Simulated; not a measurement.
# Timings for CAgGaO2: r²SCAN, CCSD(T) and more

CAgGaO2 has 5 atoms, and is taken here as neutral and with spin multiplicity 1. A run at the CCSD(T)/def2-SVP level (105 basis functions) took 28 s, on 2 threads of an Arm Neoverse V1.

Neighbour distances: Ag–C 2.11 Å, Ga–O 2.21 Å, C–O 1.28 Å. Single points, run with an electronic-structure code. Settings: core potential. Hardware for each run: 2 threads of an Arm Neoverse V1.
- PBE0 (def2-TZVPD, 211 functions; also forces): 11 s; energy −2260.05734 hartree, HOMO–LUMO gap 3.61 eV, dipole 1.40 D
- MP2 (def2-TZVPP, 197 functions; 12 frozen orbitals): 7.2 s; energy −2258.56016 hartree, correlation energy −1.49816 hartree
- CCSD(T) (def2-SVP, 105 functions; 12 frozen orbitals): 28 s; energy −2257.59556 hartree, correlation energy −1.04626 hartree

No ratio to PBE0/def2-TZVPD is drawn for MP2/def2-TZVPP or CCSD(T)/def2-SVP, since the runs differ in settings.

Another geometry was used too. Neighbour distances: Ag–C 2.08 Å, Ga–O 2.15 Å, C–O 1.27 Å. Single point, run with an electronic-structure code. Settings: def2-SVP (105 functions); no search from other starts; core potential. r²SCAN-D4 took 2.8 s on 2 threads of an Arm Neoverse V1. Result: energy −2259.96469 hartree.

The CCSD(T)/def2-SVP run was launched with `dft run input.yaml --threads 2 --pin off --max-ram 4350MiB --events-out events.jsonl --progress --plain --runs-dir runs`.

Times are wall-clock times, each measured once on a shared host, where other jobs can slow it. The program was a development build of December 2026, and later builds may differ in speed. Unless noted, its times include a search for a lower state from other starts. Results belong to these settings; their convergence is not shown here.
